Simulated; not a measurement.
# How long does r²SCAN take for InH5SO3?

InH5SO3 has 10 atoms, and is taken here as neutral and with spin multiplicity 1. A run at the r²SCAN-D4/def2-SVP level (111 basis functions) finished in 2.5 s, on 2 threads of an Arm Neoverse V2. Every run below took under ten seconds.

Neighbour distances include: In–S 3.05 Å, In–O 1.98 to 2.24 Å, S–O 1.51 Å, In–H 1.66 Å. Single points, computed with an electronic-structure code. Hardware for each run: 2 threads of an Arm Neoverse V2.

| Method | Basis | Energy (hartree) | HOMO–LUMO gap (eV) | Wall time | Notes |
| --- | --- | --- | --- | --- | --- |
| r²SCAN-D4 | def2-SVP (111 functions) | −816.59671 | 5.15 | 2.5 s | no search from other starts; core potential |
| HF | STO-3G (56 functions) | −6300.36427 | – | 0.56 s |  |

No cost ratio is given, since the runs differ in settings.

The r²SCAN-D4/def2-SVP run was launched with `dft run input.yaml --threads 2 --pin off --max-ram 5220MiB --events-out events.jsonl --progress --plain --runs-dir runs`.

Times are wall-clock times, each measured once on a host shared with other jobs, which makes it rough. The times of the program are those of a development build of December 2026. Unless noted, its times include a search for a lower state from other starts. The results hold for the settings shown, and need not be converged.
